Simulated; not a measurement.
# Timings for CH7ClOSi2: r²SCAN50 and ωB97X-V

CH7ClOSi2 (SMILES [SiH3]OC([SiH3])Cl) has 12 atoms, and is taken here as neutral and with spin multiplicity 3, which need not be its ground state. A run at the ωB97X-V/def2-mTZVPP level (159 basis functions) finished in 95 s, on 4 threads of an Arm Neoverse N1. Every run below took under five minutes.

Neighbour distances include: C–Cl 1.82 Å, Si–O 1.66 Å, Si–C 1.90 Å, C–O 1.38 Å. Single points, run with an electronic-structure code. Each one ran with 4 threads of an Arm Neoverse N1.

| Method | Basis | Energy (hartree) | Dipole (D) | Wall time | Notes |
| --- | --- | --- | --- | --- | --- |
| r²SCAN50-D4 | cc-pVDZ (117 functions) | −1156.31428 | 1.09 | 28 s | unrestricted; also forces |
| ωB97X-V | def2-mTZVPP (159 functions) | −1156.36820 | – | 95 s | restricted open-shell; density fitting |

No cost ratio is given, since the runs differ in settings.

The ωB97X-V/def2-mTZVPP run was launched with `dft run in.yaml --threads 4 --pin off --events-out ev --progress --plain --max-ram 10444MiB`.

Each time is the wall time of a single run on a shared host, where other jobs can slow it. The program was a development build of December 2026, and later builds may differ in speed. Unless noted, its times include a search for a lower state from other starts. The results hold for the settings shown, and need not be converged.
